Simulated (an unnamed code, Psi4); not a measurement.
# How long does CCSD(T) take for BH2SO?

BH2SO (SMILES O[B]S) has 5 atoms, and is taken here as neutral and with spin multiplicity 2. A run at the CCSD(T)/aug-cc-pVDZ level (91 basis functions) needed 36 s in the unnamed code, on 1 thread of an Arm Neoverse V2.

Neighbour distances: B–S 1.79 Å, B–O 1.33 Å, S–H 1.36 Å, O–H 0.97 Å. Single points, run with the unnamed code. Settings: unrestricted.

| Method | Basis | Energy (hartree) | Correlation energy (hartree) | Wall time | Hardware | Notes |
| --- | --- | --- | --- | --- | --- | --- |
| PBE | aug-cc-pVDZ (91 functions) | −499.19630 | – | 7.2 s | 1 thread, Arm Neoverse V2 |  |
| SVWN5 | aug-cc-pVDZ (91 functions) | −497.29015 | – | 4.2 s | 1 thread, Arm Neoverse V2 |  |
| r²SCAN | aug-cc-pVDZ (91 functions) | −499.41011 | – | 15 s | 1 thread, Arm Neoverse V2 |  |
| HF | aug-cc-pVDZ (91 functions) | −498.27798 | – | 2.6 s | 1 thread, Arm Neoverse V2 |  |
| B3LYP | aug-cc-pVDZ (91 functions) | −499.50824 | – | 10 s | 1 thread, Arm Neoverse V2 |  |
| PBE0 | aug-cc-pVDZ (91 functions) | −499.23421 | – | 9.6 s | 1 thread, Arm Neoverse V2 |  |
| ωB97M-V | aug-cc-pVDZ (91 functions) | −499.42741 | – | 61 s | 1 thread, Arm Neoverse V2 |  |
| B2PLYP | aug-cc-pVDZ (91 functions) | −499.25980 | – | 9.9 s | 1 thread, Arm Neoverse V2 | 7 frozen orbitals |
| MP2 | aug-cc-pVDZ (91 functions) | −498.68259 | −0.40462 | 2.7 s | 1 thread, Arm Neoverse V2 | 7 frozen orbitals |
| RPA@PBE | STO-3G (21 functions) | −492.73061 | −0.21229 | 2.2 s | 1 thread, Arm Neoverse V1 | 7 frozen orbitals |
| CCSD(T) | aug-cc-pVDZ (91 functions) | −498.72368 | −0.44570 | 36 s | 1 thread, Arm Neoverse V2 | 7 frozen orbitals |
| CCSDT | STO-3G (21 functions) | −492.66705 | −0.12453 | 1.3 s | 1 thread, Arm Neoverse V1 | 7 frozen orbitals |
| CCSDT(Q) | STO-3G (21 functions) | −492.66695 | −0.12444 | 1.8 s | 1 thread, Arm Neoverse V1 | 7 frozen orbitals |
| CCSDTQ | STO-3G (21 functions) | −492.66691 | −0.12440 | 86 s | 1 thread, Arm Neoverse V1 | 7 frozen orbitals |
| full CI | STO-3G (21 functions) | −492.66688 | – | 70 s | 1 thread, Arm Neoverse V1 | 7 frozen orbitals |

No ratio to PBE/aug-cc-pVDZ is drawn for the higher levels, because of different hardware or settings or searches for a lower state. MP2/aug-cc-pVDZ gives 91 % of the correlation energy of CCSD(T)/aug-cc-pVDZ.

The geometry is the same as above. Single points, run with Psi4 1.11. Settings: unrestricted.

| Method | Basis | Energy (hartree) | Correlation energy (hartree) | Dipole (D) | Notes |
| --- | --- | --- | --- | --- | --- |
| HF | aug-cc-pVDZ (91 functions) | −498.27798 | – | 2.55 | also forces |
| PBE0 | def2-SVP (56 functions) | −499.01493 | – | 2.90 | also forces |
| MP2 | aug-cc-pVDZ (91 functions) | −498.68259 | −0.40462 | – | 7 frozen orbitals |
| MP3 | aug-cc-pVDZ (91 functions) | −498.70381 | −0.42584 | – | 7 frozen orbitals |
| CCSD | aug-cc-pVDZ (91 functions) | −498.70915 | −0.43118 | – | 7 frozen orbitals |

MP2/aug-cc-pVDZ gives 94 % of the correlation energy of CCSD/aug-cc-pVDZ.

The CCSD(T)/aug-cc-pVDZ run was launched with `dft run input.yaml --threads 1 --pin off --max-ram 2610MiB --events-out events.jsonl --progress --plain --runs-dir runs`.

Each time is the wall time of a single run on a host shared with other jobs, which makes it rough. The times of the unnamed code are those of a development build of December 2026. Unless noted, its times include a search for a lower state from other starts. The results hold for the settings shown, and need not be converged.
